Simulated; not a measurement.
# How long does r²SCAN take for CH3F2Sc?

CH3F2Sc has 7 atoms, and is taken here as neutral and with spin multiplicity 1. A run at the r²SCAN-D4/def2-SVP level (88 basis functions) took 2.1 s, on 2 threads of an Arm Neoverse V2. Every run below took under ten seconds.

Neighbour distances: Sc–F 2.02 to 2.69 Å, C–F 1.39 Å, C–H 1.09 Å. Single points, run with an electronic-structure code. Each run used 2 threads of an Arm Neoverse V2.

| Method | Basis | Energy (hartree) | HOMO–LUMO gap (eV) | Wall time | Notes |
| --- | --- | --- | --- | --- | --- |
| r²SCAN-D4 | def2-SVP (88 functions) | −999.84956 | 0.46 | 2.1 s | no search from other starts |
| HF | STO-3G (36 functions) | −987.42746 | – | 0.16 s |  |

No cost ratio is given, since the runs differ in settings.

The r²SCAN-D4/def2-SVP run was launched with `dft run input.yaml --threads 2 --pin off --max-ram 5220MiB --events-out events.jsonl --progress --plain --runs-dir runs`.

Each time is the wall time of a single run on a shared host, where other jobs can slow it. The program was a development build of December 2026, and later builds may differ in speed. Unless noted, its times include a search for a lower state from other starts. The results hold for the settings shown, and need not be converged.
